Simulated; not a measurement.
# Ga2H4Cl2: results and run times by method

Ga2H4Cl2 has 8 atoms, and is taken here with a charge of +1 and with spin multiplicity 2. A run at the PBE0-D4/def2-TZVP level (194 basis functions) needed 12 s, on 4 threads of an Arm Neoverse N1, building on an earlier run.

Neighbour distances: Ga–Cl 2.40 Å, Ga–H 1.56 Å. Single points, run with an electronic-structure code. Settings: def2-TZVP (194 functions); unrestricted; no search from other starts; started from an earlier run. Each run used 4 threads of an Arm Neoverse N1.

| Method | Energy (hartree) | Wall time |
| --- | --- | --- |
| PBE-D4 | −4771.33295 | 7.0 s |
| r²SCAN-D4 | −4772.20998 | 19 s |
| PBE0-D4 | −4771.47105 | 12 s |

No ratio to PBE-D4 is drawn for r²SCAN-D4 or PBE0-D4, because of a start from an earlier run.

The PBE0-D4 run was launched with `dft run in.yaml --threads 4 --pin off --events-out ev --progress --plain --max-ram 3916MiB`.

Each time is the wall time of a single run on a host shared with other jobs, which makes it rough. The program was a development build of December 2026, and later builds may differ in speed. Results belong to these settings; their convergence is not shown here.
